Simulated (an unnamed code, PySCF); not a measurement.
Timings for C7H8O: r²SCAN, CCSD(T) and more

C7H8O (SMILES O=CC1C=CC=CC1) has 16 atoms, and is taken here as neutral and with spin multiplicity 1. A run at the CCSD(T)/def2-SVP level (152 basis functions) needed 86 s in the unnamed code, on 2 threads of an Arm Neoverse V1.

Neighbour distances: C–O 1.20 Å, C–C 1.34 to 1.53 Å, C–H 1.09 to 1.12 Å. Single points, run with the unnamed code. Each run used 2 threads of an Arm Neoverse V1.

Method   Basis                       Energy (hartree)  Correlation energy (hartree)  Wall time  Notes
MP2      def2-TZVPP (360 functions)  −346.03129        −1.34920                      28 s       8 frozen orbitals
CCSD(T)  def2-SVP (152 functions)    −345.50879        −1.21114                      86 s       8 frozen orbitals

No cost ratio is given, since the runs differ in settings.

Another geometry was used too. Neighbour distances: C–O 1.20 Å, C–C 1.33 to 1.53 Å, C–H 1.08 to 1.11 Å. NMR calculation, run with PySCF 2.14.0 (with in-house routines). Settings: pcSseg-1 (176 functions); density fitting; continuum solvent, acetonitrile; ωB97X-D. Result: mean C shielding 69.6 ppm, mean H shielding 26.31 ppm, HOMO–LUMO gap 9.08 eV.

Neighbour distances: C–O 1.20 Å, C–C 1.33 to 1.53 Å, C–H 1.08 to 1.11 Å. Single point, run with the unnamed code. Settings: def2-SVP (152 functions); no search from other starts. r²SCAN-D4 took 4.2 s on 2 threads of an Arm Neoverse V1. Result: energy −346.28068 hartree, HOMO–LUMO gap 3.49 eV.

The CCSD(T)/def2-SVP run was launched with:
    dft run input.yaml --threads 2 --pin off --max-ram 5220MiB --events-out events.jsonl --progress --plain --runs-dir runs

Times are wall-clock times, each measured once on a shared host, where other jobs can slow it. The unnamed code was a development build of December 2026, and later builds may differ in speed. Unless noted, its times include a search for a lower state from other starts. Results belong to these settings; their convergence is not shown here.
